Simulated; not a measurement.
# The cost of calculations on C6H5NS

C6H5NS (SMILES C#Cc1ccsc1N) has 13 atoms, and is taken here as neutral and with spin multiplicity 1. A run at the CCSD(T)/def2-SVP level (141 basis functions) needed 57 s, on 2 threads of an Arm Neoverse V2. Every run below took under a minute.

Neighbour distances include: C–S 1.74 to 1.75 Å, C–N 1.37 Å, C–C 1.22 to 1.44 Å, N–H 1.01 to 1.02 Å. Single points, run with an electronic-structure code. Each one ran with 2 threads of an Arm Neoverse V2.

| Method | Basis | Energy (hartree) | Correlation energy (hartree) | Wall time | Notes |
| --- | --- | --- | --- | --- | --- |
| MP2 | def2-TZVPP (329 functions) | −683.44523 | −1.31265 | 21 s | 12 frozen orbitals |
| CCSD(T) | def2-SVP (141 functions) | −682.83286 | −1.15974 | 57 s | 12 frozen orbitals |

No cost ratio is given, since the runs differ in settings.

Another geometry was used too. Neighbour distances include: C–S 1.73 Å, C–N 1.37 Å, C–C 1.20 to 1.42 Å, N–H 1.01 Å. Single point, computed with an electronic-structure code. Settings: def2-SVP (141 functions); no search from other starts. r²SCAN-D4 took 3.9 s on 2 threads of an Arm Neoverse V2. Result: energy −683.98684 hartree, HOMO–LUMO gap 3.96 eV.

The CCSD(T)/def2-SVP run was launched with `dft run input.yaml --threads 2 --pin off --max-ram 5220MiB --events-out events.jsonl --progress --plain --runs-dir runs`.

Times are wall-clock times, each measured once on a shared host, where other jobs can slow it. The times of the program are those of a development build of December 2026. Unless noted, its times include a search for a lower state from other starts. The results hold for the settings shown, and need not be converged.
